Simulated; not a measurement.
The cost of calculations on Cd16ZnSi16P32

The system is a supercell of composition Cd16ZnSi16P32 with a charge of +2 per cell. A run at the HSE06 level (65 atoms, 1×1×1 shifted k mesh) finished in 20 s, on one NVIDIA GB200 GPU and 8 threads of an Arm Neoverse V2.

Cell: 65 atoms, edges of 11.289, 11.289 and 10.501 Å, angles of 90°, 20.59 Å³ per atom. Single point with forces, populations and analysis of states, computed with an electronic-structure code. Settings: plane waves to 420 eV with PAW; a 1×1×1 shifted k mesh; no spin polarisation; symmetry off. HSE06 took 20 s on one NVIDIA GB200 GPU and 8 threads of an Arm Neoverse V2. Result: gap 1.96 eV, largest force 0.285 eV/Å.

Starting cell: 65 atoms, edges of 11.289, 11.289 and 10.501 Å, angles of 90°, 20.59 Å³ per atom. Its atoms' positions may differ from those above. Relaxation of the atoms, run with an electronic-structure code. Further output: populations. Settings: plane waves to 420 eV with PAW; a 1×1×1 shifted k mesh; no spin polarisation; symmetry off. PBEsol took 6.8 s on one NVIDIA GB200 GPU and 8 threads of an Arm Neoverse V2. Result: gap 1.21 eV.

The HSE06 run was launched with:
    dft run in.yaml --threads 8 --pin off --max-ram 118750MiB --runs-dir r --events-out ev --progress --plain --backend cuda --devices 0, --max-vram 170GiB

Each time is the wall time of a single run on a shared host, where other jobs can slow it. Other jobs may have used the GPU too. The times of the program are those of a development build of December 2026. Gaps lie between the cell's highest filled and lowest empty level on the k mesh. The results hold for the settings shown, and need not be converged.
